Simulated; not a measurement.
# C5H10FNO at 3 levels of theory: results, times and hardware

C5H10FNO (SMILES CC(CCF)C(N)=O) has 18 atoms, and is taken here as neutral and with spin multiplicity 1. A run at the CCSD(T)/def2-SVP level (162 basis functions) took 60 s, on 4 threads of an Arm Neoverse V2. Every run below took under five minutes.

Neighbour distances include: C–F 1.40 Å, C–O 1.22 Å, C–N 1.37 Å, C–C 1.52 to 1.54 Å. Single points, run with an electronic-structure code. Hardware for each run: 4 threads of an Arm Neoverse V2.
- MP2 (def2-TZVPP, 388 functions; 8 frozen orbitals): 11 s; energy −425.64567 hartree, correlation energy −1.53878 hartree
- CCSD(T) (def2-SVP, 162 functions; 8 frozen orbitals): 60 s; energy −424.95032 hartree, correlation energy −1.33552 hartree

No cost ratio is given, since the runs differ in settings.

Another geometry was used too. Neighbour distances include: C–F 1.38 Å, C–O 1.21 Å, C–N 1.35 Å, C–C 1.52 to 1.54 Å. Single point, run with an electronic-structure code. Settings: def2-SVP (162 functions); no search from other starts. r²SCAN-D4 took 2.3 s on 4 threads of an Arm Neoverse V2. Result: energy −425.84795 hartree.

The CCSD(T)/def2-SVP run was launched with `dft run input.yaml --threads 4 --pin off --max-ram 7830MiB --events-out events.jsonl --progress --plain --runs-dir runs`.

Each time is the wall time of a single run on a shared host, where other jobs can slow it. The program was a development build of December 2026, and later builds may differ in speed. Unless noted, its times include a search for a lower state from other starts. The results hold for the settings shown, and need not be converged.
